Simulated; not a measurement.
# How long does r²SCAN take for Si3H2O?

Si3H2O (SMILES O=[Si]=[SiH][SiH]) has 6 atoms, and is taken here as neutral and with spin multiplicity 1. A run at the r²SCAN-D4/def2-SVP level (78 basis functions) took 1.7 s, on 1 thread of an Intel Xeon 6975P-C (Granite Rapids). Every run below took under ten seconds.

Neighbour distances: Si–Si 2.27 to 2.32 Å, Si–O 1.53 Å, Si–H 1.51 to 1.52 Å. Single points, computed with an electronic-structure code. Each one ran with 1 thread of an Intel Xeon 6975P-C (Granite Rapids).

| Method | Basis | Energy (hartree) | HOMO–LUMO gap (eV) | Wall time | Notes |
| --- | --- | --- | --- | --- | --- |
| r²SCAN-D4 | def2-SVP (78 functions) | −944.31170 | 0.12 | 1.7 s | no search from other starts |
| HF | STO-3G (34 functions) | −931.58556 | – | 0.24 s |  |

No cost ratio is given, since the runs differ in settings.

The r²SCAN-D4/def2-SVP run was launched with `dft run input.yaml --threads 1 --pin off --max-ram 2610MiB --events-out events.jsonl --progress --plain --runs-dir runs`.

Times are wall-clock times, each measured once on a shared host, where other jobs can slow it. The times of the program are those of a development build of December 2026. Unless noted, its times include a search for a lower state from other starts. The results hold for the settings shown, and need not be converged.
